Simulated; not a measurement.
# How long does r²SCAN take for GeSiNH3Cl?

GeSiNH3Cl (SMILES [NH2][Ge]1[SiH][Cl]->1) has 7 atoms, and is taken here as neutral and with spin multiplicity 2. A run at the r²SCAN-D4/def2-SVP level (97 basis functions) took 3.3 s, on 2 threads of an Arm Neoverse V2. Every run below took under ten seconds.

Neighbour distances include: Ge–Cl 2.58 Å, Ge–Si 2.46 Å, Ge–N 1.82 Å, Si–Cl 2.30 Å. Single points, run with an electronic-structure code. Settings: unrestricted. Each run used 2 threads of an Arm Neoverse V2.
- r²SCAN-D4 (def2-SVP, 97 functions; no search from other starts): 3.3 s; energy −2882.62587 hartree
- HF (STO-3G, 44 functions): 0.36 s; energy −2847.41826 hartree

No cost ratio is given, since the runs differ in settings.

The r²SCAN-D4/def2-SVP run was launched with `dft run input.yaml --threads 2 --pin off --max-ram 4350MiB --events-out events.jsonl --progress --plain --runs-dir runs`.

Times are wall-clock times, each measured once on a host shared with other jobs, which makes it rough. The times of the program are those of a development build of December 2026. Unless noted, its times include a search for a lower state from other starts. Results belong to these settings; their convergence is not shown here.
